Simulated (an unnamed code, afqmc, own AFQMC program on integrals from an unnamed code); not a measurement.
What PBE and CCSD(T) cost for AlGeH3

AlGeH3 has 5 atoms, and is taken here as neutral and with spin multiplicity 3, which need not be its ground state. A run at the CCSD(T)/def2-TZVPP level (132 basis functions) finished in 26 s in the unnamed code, on 1 thread of an Arm Neoverse V1.

Neighbour distances: Al–Ge 2.32 Å, Ge–H 1.72 Å, Al–H 1.59 to 1.88 Å. Single points, run with the unnamed code. Settings: unrestricted. Each one ran with 1 thread of an Arm Neoverse V1.

Method    Basis                       Energy (hartree)  Correlation energy (hartree)  Wall time  Notes
PBE       cc-pVDZ (60 functions)      −2320.60520       –                             6.0 s
r²SCAN    cc-pVDZ (60 functions)      −2321.02378       –                             16 s
B3LYP     cc-pVDZ (60 functions)      −2321.12981       –                             7.0 s
PBE0      cc-pVDZ (60 functions)      −2320.68432       –                             4.3 s
ωB97M-V   cc-pVDZ (60 functions)      −2320.91157       –                             20 s
B2PLYP    cc-pVDZ (60 functions)      −2320.50982       –                             4.2 s      19 frozen orbitals
MP2       def2-QZVPP (249 functions)  −2319.14089       −0.18034                      27 s       19 frozen orbitals
CCSD(T)   def2-TZVPP (132 functions)  −2319.12310       −0.21218                      26 s       19 frozen orbitals
CCSDT(Q)  cc-pVDZ (60 functions)      −2319.04782       −0.18137                      32 s       19 frozen orbitals

No ratio to PBE/cc-pVDZ is drawn for the higher levels, because of different settings or searches for a lower state.

The geometry is the same as above. Single point, run with afqmc (an in-house AFQMC program). Settings: cc-pVDZ (60 functions); unrestricted; 10 correlated electrons; integrals made beforehand. AFQMC/CISD (phaseless, with the CISD trial state; statistical error 0.33 millihartree) result: energy −2319.04811 hartree.

The CCSD(T)/def2-TZVPP run was launched with:
    dft run in.yaml --threads 1 --pin off --events-out ev --progress --plain --max-ram 1843MiB

Times are wall-clock times, each measured once on a host shared with other jobs, which makes it rough. The unnamed code was a development build of December 2026, and later builds may differ in speed. Unless noted, its times include a search for a lower state from other starts. Results belong to these settings; their convergence is not shown here.
